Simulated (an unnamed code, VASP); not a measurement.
# How long does HSE06 take for Si62?

The system is a supercell of composition Si62 with a charge of −3 per cell. A run at the HSE06 level (62 atoms, 1×1×1 shifted k mesh) took 99 s in the unnamed code, on one NVIDIA H100 GPU and 2 threads of an AMD EPYC 7R13 (Zen 3).

Cell: 62 atoms, edges of 10.866 Å, angles of 90°, 20.69 Å³ per atom. Single points with forces, populations and analysis of states, run with the unnamed code. Settings: a 1×1×1 shifted k mesh; spin-polarised; symmetry off. Each one ran with one NVIDIA H100 GPU and 2 threads of an AMD EPYC 7R13 (Zen 3).

| Method | Basis | Gap (eV) | Largest force (eV/Å) | Net moment (μB) | Wall time |
| --- | --- | --- | --- | --- | --- |
| r²SCAN | PAW, 500 eV | 0.22 | 0.227 | 3.00 | 28 s |
| HSE06 | PAW, 420 eV | – | 0.200 | – | 99 s |

No ratio is drawn from the two times, since the runs differ in settings. At one k point in this cell, the results of HSE06 may be off.

The cell is the same as above. Single point with forces, stress, populations and fields on a grid, run with VASP 6.6.1. Settings: plane waves to 400 eV with PAW (Si); a 1×1×1 shifted k mesh; spin-polarised; symmetry off. PBEsol result: largest force 0.060 eV/Å, net moment 2.25 μB.

The HSE06 run was launched with `dft run in.yaml --threads 2 --pin off --max-ram 30400MiB --runs-dir r --events-out ev --progress --plain --backend cuda --devices 0, --max-vram 18GiB`.

Times are wall-clock times, each measured once on a host shared with other jobs, which makes it rough. Other jobs may have used the GPU too. The times of the unnamed code are those of a development build of December 2026. With spin, its times can include a search for a lower state. Gaps lie between the cell's highest filled and lowest empty level on the k mesh. The results hold for the settings shown, and need not be converged.
